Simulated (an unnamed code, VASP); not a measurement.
# Timings for Pb33S31: PBEsol and HSE06

The system is a supercell of composition Pb33S31. A run at the HSE06 level (64 atoms, 1×1×1 shifted k mesh) finished in 32 s in the unnamed code, on one NVIDIA GB200 GPU and 8 threads of an Arm Neoverse V2.

Cell: 64 atoms, edges of 11.800 Å, angles of 90°, 25.67 Å³ per atom. Single point with forces, populations and analysis of states, computed with the unnamed code. Settings: plane waves to 420 eV with PAW; a 1×1×1 shifted k mesh; no spin polarisation; symmetry off. HSE06 took 32 s on one NVIDIA GB200 GPU and 8 threads of an Arm Neoverse V2. Result: largest force 0.103 eV/Å.

At one k point in this cell, the results of HSE06 may be off.

The cell is the same as above. Single point with forces and stress, computed with VASP 6.6.1. Settings: plane waves to 400 eV with PAW (Pb_d, S); a 1×1×1 shifted k mesh; no spin polarisation; symmetry off. PBEsol result: pressure 0.2 GPa, largest force 0.024 eV/Å.

The HSE06 run was launched with `dft run in.yaml --threads 8 --pin off --max-ram 118750MiB --runs-dir r --events-out ev --progress --plain --backend cuda --devices 0, --max-vram 170GiB`.

Each time is the wall time of a single run on a shared host, where other jobs can slow it. Other jobs may have used the GPU too. The times of the unnamed code are those of a development build of December 2026. Results belong to these settings; their convergence is not shown here.
